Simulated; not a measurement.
# GaN3H3Cl at 2 levels of theory: results, times and hardware

GaN3H3Cl (SMILES N#[N+][GaH-]([NH2])[Cl]) has 8 atoms, and is taken here as neutral and with spin multiplicity 1. A run at the r²SCAN-D4/def2-SVP level (107 basis functions) took 2.1 s, on 2 threads of an Arm Neoverse V1. Every run below took under ten seconds.

Neighbour distances include: Ga–Cl 2.08 Å, Ga–N 1.83 to 2.10 Å, N–N 1.10 Å, Ga–H 1.53 Å. Single points, computed with an electronic-structure code. Each run used 2 threads of an Arm Neoverse V1.

| Method | Basis | Energy (hartree) | Wall time | Notes |
| --- | --- | --- | --- | --- |
| r²SCAN-D4 | def2-SVP (107 functions) | −2550.55067 | 2.1 s | no search from other starts |
| HF | STO-3G (45 functions) | −2518.52830 | 0.24 s |  |

No cost ratio is given, since the runs differ in settings.

The r²SCAN-D4/def2-SVP run was launched with `dft run input.yaml --threads 2 --pin off --max-ram 4350MiB --events-out events.jsonl --progress --plain --runs-dir runs`.

Times are wall-clock times, each measured once on a shared host, where other jobs can slow it. The times of the program are those of a development build of December 2026. Unless noted, its times include a search for a lower state from other starts. The results hold for the settings shown, and need not be converged.
